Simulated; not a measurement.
# Ga16P13N3 at 2 levels of theory: results, times and hardware

The system is a periodic cell of composition Ga16P13N3. A run at the HSE06 level (64 atoms, 1×1×1 k mesh) finished in 17 s, on one NVIDIA GB200 GPU and 8 threads of an Arm Neoverse V2. Every run below took under a minute.

Cell: 64 atoms, space group P1, edges of 10.519 Å, angles of 90°, 18.18 Å³ per atom. Single point with forces, populations and analysis of states, computed with an electronic-structure code. Settings: plane waves to 420 eV with PAW; a 1×1×1 k mesh; no spin polarisation. HSE06 took 17 s on one NVIDIA GB200 GPU and 8 threads of an Arm Neoverse V2. Result: gap 1.33 eV, largest force 0.098 eV/Å.

Starting cell: 64 atoms, space group P1, edges of 10.520 Å, angles of 90°, 18.19 Å³ per atom. Relaxation of the atoms and part of the cell, computed with an electronic-structure code. Further output: populations. Settings: plane waves to 420 eV with PAW; a 1×1×1 shifted k mesh; no spin polarisation; symmetry off. PBEsol took 6.1 s on one NVIDIA GB200 GPU and 8 threads of an Arm Neoverse V2. Result: relaxed volume 18.18 Å³/atom, gap 1.22 eV.

The HSE06 run was launched with `dft run in.yaml --threads 8 --pin off --max-ram 118750MiB --runs-dir r --events-out ev --progress --plain --backend cuda --devices 0, --max-vram 170GiB`.

Times are wall-clock times, each measured once on a host shared with other jobs, which makes it rough. Other jobs may have used the GPU too. The program was a development build of December 2026, and later builds may differ in speed. Gaps are read on the k mesh, which can miss the band edges. Results belong to these settings; their convergence is not shown here.
